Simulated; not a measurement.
# Timings for CH6Al2BF: HF and r²SCAN

CH6Al2BF has 11 atoms, and is taken here as neutral and with spin multiplicity 1. A run at the r²SCAN-D4/def2-SVP level (108 basis functions) needed 1.9 s, on 2 threads of an Arm Neoverse V2. Every run below took under ten seconds.

Neighbour distances include: Al–Al 2.77 Å, Al–F 1.65 Å, Al–C 2.10 Å, Al–B 2.12 to 2.21 Å. Single points, run with an electronic-structure code. Each one ran with 2 threads of an Arm Neoverse V2.

| Method | Basis | Energy (hartree) | Wall time | Notes |
| --- | --- | --- | --- | --- |
| r²SCAN-D4 | def2-SVP (108 functions) | −650.85461 | 1.9 s | no search from other starts |
| HF | STO-3G (39 functions) | −641.30370 | 0.14 s |  |

No cost ratio is given, since the runs differ in settings.

The r²SCAN-D4/def2-SVP run was launched with `dft run input.yaml --threads 2 --pin off --max-ram 4350MiB --events-out events.jsonl --progress --plain --runs-dir runs`.

Each time is the wall time of a single run on a shared host, where other jobs can slow it. The program was a development build of December 2026, and later builds may differ in speed. Unless noted, its times include a search for a lower state from other starts. Results belong to these settings; their convergence is not shown here.
